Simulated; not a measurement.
# BH6O2 at 5 levels of theory: results, times and hardware

BH6O2 (SMILES [OH2+][BH2-][OH2+]) has 9 atoms, and is taken here with a charge of +1 and with spin multiplicity 1. A geometry optimisation at the B3LYP-D4/def2-TZVPP level (177 basis functions) finished in 22 s, on 4 threads of an Intel Xeon at 2.5 GHz (Skylake/Cascade Lake).

Neighbour distances at the start: B–O 1.57 Å, O–H 0.98 Å, B–H 1.21 Å. Geometry optimisations, computed with an electronic-structure code.

| Method | Basis | Energy (hartree) | Wall time | Hardware |
| --- | --- | --- | --- | --- |
| PBE-D4 | def2-SVP (72 functions) | −178.32030 | 10 s | 2 threads, Intel Xeon at 2.5 GHz (Skylake/Cascade Lake) |
| r²SCAN-D4 | def2-TZVPP (177 functions) | −178.65276 | 28 s | 4 threads, Intel Xeon at 2.5 GHz (Skylake/Cascade Lake) |
| HF | 6-31G* (57 functions) | −177.66636 | 9.7 s | 2 threads, Intel Xeon at 2.5 GHz (Skylake/Cascade Lake) |
| B3LYP-D4 | def2-TZVPP (177 functions) | −178.76379 | 22 s | 4 threads, Intel Xeon at 2.5 GHz (Skylake/Cascade Lake) |
| PBE0-D4 | def2-TZVPP (177 functions) | −178.55014 | 7.2 s | 4 threads, Intel Xeon Platinum 8488C (Sapphire Rapids) |

No ratio to PBE-D4/def2-SVP is drawn for r²SCAN-D4/def2-TZVPP, B3LYP-D4/def2-TZVPP or PBE0-D4/def2-TZVPP, since the runs differ in hardware and settings.

The B3LYP-D4/def2-TZVPP run was launched with `dft run input.yaml --threads 4 --pin off --max-ram 10240MiB --backend cpu --events-out ev --progress --plain --runs-dir out`.

Each time is the wall time of a single run on a host shared with other jobs, which makes it rough. The program was a development build of December 2026, and later builds may differ in speed. Unless noted, its times include a search for a lower state from other starts. Results belong to these settings; their convergence is not shown here.
